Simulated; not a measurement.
# Timings for CuBSiF2: PBE0, CCSD(T) and more

CuBSiF2 (SMILES F[B]1[Cu-][Si+]1F) has 5 atoms, and is taken here as neutral and with spin multiplicity 1. A run at the CCSD(T)/def2-SVP level (91 basis functions) took 10 s, on 1 thread of an Intel Xeon 6975P-C (Granite Rapids). Every run below took under a minute.

Neighbour distances include: Cu–Si 2.28 Å, Cu–B 2.05 Å, Si–F 1.65 Å, B–Si 2.00 Å. Single points, computed with an electronic-structure code. Each one ran with 1 thread of an Intel Xeon 6975P-C (Granite Rapids).

| Method | Basis | Energy (hartree) | Correlation energy (hartree) | HOMO–LUMO gap (eV) | Dipole (D) | Wall time | Notes |
| --- | --- | --- | --- | --- | --- | --- | --- |
| PBE0 | def2-TZVPD (208 functions) | −2154.11987 | – | 3.87 | 2.75 | 8.4 s | also forces |
| MP2 | def2-TZVPP (199 functions) | −2153.12978 | −1.58420 | – | – | 7.5 s | 13 frozen orbitals |
| CCSD(T) | def2-SVP (91 functions) | −2151.87804 | −0.95172 | – | – | 10 s | 13 frozen orbitals |

No ratio to PBE0/def2-TZVPD is drawn for MP2/def2-TZVPP or CCSD(T)/def2-SVP, since the runs differ in settings.

The CCSD(T)/def2-SVP run was launched with `dft run input.yaml --threads 1 --pin off --max-ram 2610MiB --events-out events.jsonl --progress --plain --runs-dir runs`.

Each time is the wall time of a single run on a shared host, where other jobs can slow it. The program was a development build of December 2026, and later builds may differ in speed. Unless noted, its times include a search for a lower state from other starts. Results belong to these settings; their convergence is not shown here.
